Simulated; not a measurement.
# Timings for Al48HO71: PBE, HSE06 and more

The system is a supercell of composition Al48HO71 with a charge of +1 per cell. A run at the HSE06 level (120 atoms, 1×1×1 shifted k mesh) finished in 10 min, on 7 threads of an Arm Neoverse V2.

Cell: 120 atoms, edges of 9.548, 9.548 and 13.014 Å, angles of 90°, 90° and 120°, 8.56 Å³ per atom. Single points with forces, populations and analysis of states, computed with an electronic-structure code. Settings: a 1×1×1 shifted k mesh; no spin polarisation; symmetry off.
- LDA (plane waves to 420 eV with PAW): 5.6 s on one NVIDIA H100 GPU and 4 threads of an AMD EPYC 7R13 (Zen 3); gap 6.42 eV, largest force 0.172 eV/Å
- PBE (plane waves to 420 eV with PAW): 6.1 s on one NVIDIA H100 GPU and 4 threads of an AMD EPYC 7R13 (Zen 3); gap 6.53 eV, largest force 0.095 eV/Å
- r²SCAN (plane waves to 500 eV with PAW): 7.2 s on one NVIDIA H100 GPU and 4 threads of an AMD EPYC 7R13 (Zen 3); gap 7.30 eV, largest force 0.118 eV/Å
- HSE06 (plane waves to 420 eV with PAW): 10 min on 7 threads of an Arm Neoverse V2; gap 8.32 eV, largest force 0.195 eV/Å
- PBE0 (plane waves to 420 eV with PAW): 35 s on one NVIDIA H100 GPU and 4 threads of an AMD EPYC 7R13 (Zen 3); gap 9.10 eV, largest force 0.192 eV/Å

No ratio to PBE is drawn for r²SCAN, HSE06 or PBE0, because of different hardware or settings or a GPU on a shared host. The gap is 1.79 eV wider with HSE06 than with PBE.

The HSE06 run was launched with `dft run in.yaml --threads 7 --pin off --max-ram 26600MiB --runs-dir r --events-out ev --progress --plain`.

Each time is the wall time of a single run on a host shared with other jobs, which makes it rough. Other jobs may have used the GPU too. The times of the program are those of a development build of December 2026. Gaps lie between the cell's highest filled and lowest empty level on the k mesh. The 1×1×1 mesh is coarse, and a denser one would cost more. The results hold for the settings shown, and need not be converged.
